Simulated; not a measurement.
What PBE and RPA@PBE cost for Mg6S5F2

Mg6S5F2 has 13 atoms, and is taken here as neutral and with spin multiplicity 1. A run at the RPA@PBE/def2-SVP level (226 basis functions) took 16 s, on 4 threads of an Arm Neoverse V1, building on an earlier run. Every run below took under a minute.

Neighbour distances: Mg–S 2.44 to 2.64 Å, Mg–Mg 2.99 to 3.27 Å, Mg–F 1.99 to 2.08 Å. Single points, run with an electronic-structure code. Settings: no search from other starts. Hardware for each run: 4 threads of an Arm Neoverse V1.

Method     Basis                      Energy (hartree)  Correlation energy (hartree)  HOMO–LUMO gap (eV)  Wall time  Notes
PBE-D4     def2-SVP (226 functions)   −3389.00258       –                             2.92                8.5 s      started from an earlier run
r²SCAN-D4  def2-TZVP (439 functions)  −3391.76725       –                             3.54                43 s       started from an earlier run
HF         6-31G (161 functions)      −3384.71000       –                             9.32                3.4 s
B3LYP-D4   6-31G (161 functions)      −3391.86401       –                             4.04                9.0 s
PBE0-D4    def2-SVP (226 functions)   −3389.29198       –                             4.69                15 s       started from an earlier run
MP2        def2-SVP (226 functions)   −3385.07086       −1.23532                      –                   10 s       33 frozen orbitals; started from an earlier run
RPA@PBE    def2-SVP (226 functions)   −3385.67989       −1.95435                      –                   16 s       33 frozen orbitals; started from an earlier run

At the same numerical settings on the same kind of machine, B3LYP-D4/6-31G took about 2.7 times as long as HF/6-31G. No ratio to HF/6-31G is drawn for PBE0-D4/def2-SVP, MP2/def2-SVP or RPA@PBE/def2-SVP, since the runs differ in settings.

The RPA@PBE/def2-SVP run was launched with:
    dft run in.yaml --threads 4 --pin off --events-out ev --progress --plain --max-ram 6963MiB

Times are wall-clock times, each measured once on a host shared with other jobs, which makes it rough. The program was a development build of December 2026, and later builds may differ in speed. The results hold for the settings shown, and need not be converged.
